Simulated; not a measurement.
# What r²SCAN and CCSD(T) cost for GeSi2NH3

GeSi2NH3 (SMILES [NH]1[SiH]2[SiH]=[Ge]12) has 7 atoms, and is taken here as neutral and with spin multiplicity 1. A run at the CCSD(T)/def2-SVP level (97 basis functions) needed 21 s, on 1 thread of an Arm Neoverse N1. Every run below took under a minute.

Neighbour distances include: Ge–Si 2.50 to 2.63 Å, Ge–N 1.89 Å, Si–Si 2.24 Å, Si–N 1.72 Å. Single points, computed with an electronic-structure code. Each one ran with 1 thread of an Arm Neoverse N1.
- MP2 (def2-TZVPP, 205 functions; 20 frozen orbitals): 22 s; energy −2710.10101 hartree, correlation energy −0.67482 hartree
- CCSD(T) (def2-SVP, 97 functions; 20 frozen orbitals): 21 s; energy −2709.50896 hartree, correlation energy −0.62189 hartree

No cost ratio is given, since the runs differ in settings.

Another geometry was used too. Neighbour distances include: Ge–Si 2.50 to 2.81 Å, Ge–N 1.86 Å, Si–Si 2.27 Å, Si–N 1.73 Å. Single point, computed with an electronic-structure code. Settings: def2-SVP (97 functions); no search from other starts. r²SCAN-D4 took 6.0 s on 1 thread of an Arm Neoverse N1. Result: energy −2711.93675 hartree, HOMO–LUMO gap 2.16 eV.

The CCSD(T)/def2-SVP run was launched with `dft run input.yaml --threads 1 --pin off --max-ram 2610MiB --events-out events.jsonl --progress --plain --runs-dir runs`.

Each time is the wall time of a single run on a shared host, where other jobs can slow it. The program was a development build of December 2026, and later builds may differ in speed. Unless noted, its times include a search for a lower state from other starts. Results belong to these settings; their convergence is not shown here.
